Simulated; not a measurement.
# How long does CCSD(T) take for CH4OSi2?

CH4OSi2 has 8 atoms, and is taken here as neutral and with spin multiplicity 1. A run at the CCSD(T)/def2-TZVPP level (202 basis functions) needed 16 s, on 2 threads of an AMD EPYC 9R45 (Zen 5). Every run below took under a minute.

Neighbour distances include: Si–Si 2.18 Å, Si–O 1.63 Å, Si–C 1.70 to 1.87 Å, Si–H 1.49 Å. Single points, computed with an electronic-structure code. Settings: def2-TZVPP (202 functions). Each run used 2 threads of an AMD EPYC 9R45 (Zen 5).
- PBE-D4: 0.75 s; energy −694.32144 hartree
- r²SCAN-D4: 1.4 s; energy −694.63299 hartree
- B3LYP-D4: 1.1 s; energy −694.79457 hartree
- PBE0-D4: 1.1 s; energy −694.37615 hartree, HOMO–LUMO gap 5.15 eV
- ωB97M-V: 3.0 s; energy −694.65995 hartree
- CCSD(T) (12 frozen orbitals): 16 s; energy −693.63321 hartree, correlation energy −0.69458 hartree

On like hardware and at like settings, ωB97M-V took about 2.2 times as long as r²SCAN-D4, and CCSD(T) about 12 times.

The CCSD(T) run was launched with `dft run in.yaml --threads 2 --pin off --events-out ev --progress --plain --max-ram 4352MiB`.

Times are wall-clock times, each measured once on a host shared with other jobs, which makes it rough. The times of the program are those of a development build of December 2026. Unless noted, its times include a search for a lower state from other starts. The results hold for the settings shown, and need not be converged.
